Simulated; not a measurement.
# CH3K2Na: results and run times by method

CH3K2Na has 7 atoms, and is taken here as neutral and with spin multiplicity 1. A run at the CCSD(T)/pcseg-1 level (87 basis functions) needed 21 s, on 1 thread of an Intel Xeon at 2.5 GHz (Skylake/Cascade Lake). Every run below took under a minute.

Neighbour distances: K–K 3.59 Å, K–Na 3.46 to 3.56 Å, Na–C 2.40 Å, C–H 1.10 to 1.12 Å. Single points, computed with an electronic-structure code. Settings: pcseg-1 (87 functions). Each one ran with 1 thread of an Intel Xeon at 2.5 GHz (Skylake/Cascade Lake).

| Method | Energy (hartree) | Correlation energy (hartree) | Wall time | Notes |
| --- | --- | --- | --- | --- |
| PBE | −1401.25898 | – | 7.5 s |  |
| PBEsol-D3(BJ) | −1399.10170 | – | 8.4 s |  |
| r²SCAN-D4 | −1401.70740 | – | 16 s |  |
| HF | −1399.50796 | – | 4.8 s |  |
| B3LYP-D4 | −1401.92000 | – | 11 s |  |
| r²SCAN50-D4 | −1401.67286 | – | 19 s |  |
| ωB97M-V | −1401.73403 | – | 42 s |  |
| MP2 | −1399.93566 | −0.42770 | 5.7 s | 12 frozen orbitals |
| CCSD(T) | −1399.99448 | −0.48652 | 21 s | 12 frozen orbitals |

No ratio to PBE is drawn for the higher levels, since the runs differ in settings. MP2 gives 88 % of the correlation energy of CCSD(T).

The CCSD(T) run was launched with `dft run molecule.yaml --threads 1 --pin off --max-ram 2610MiB --events-out events.jsonl --progress --plain --runs-dir runs`.

Each time is the wall time of a single run on a shared host, where other jobs can slow it. The times of the program are those of a development build of December 2026. Unless noted, its times include a search for a lower state from other starts. The results hold for the settings shown, and need not be converged.
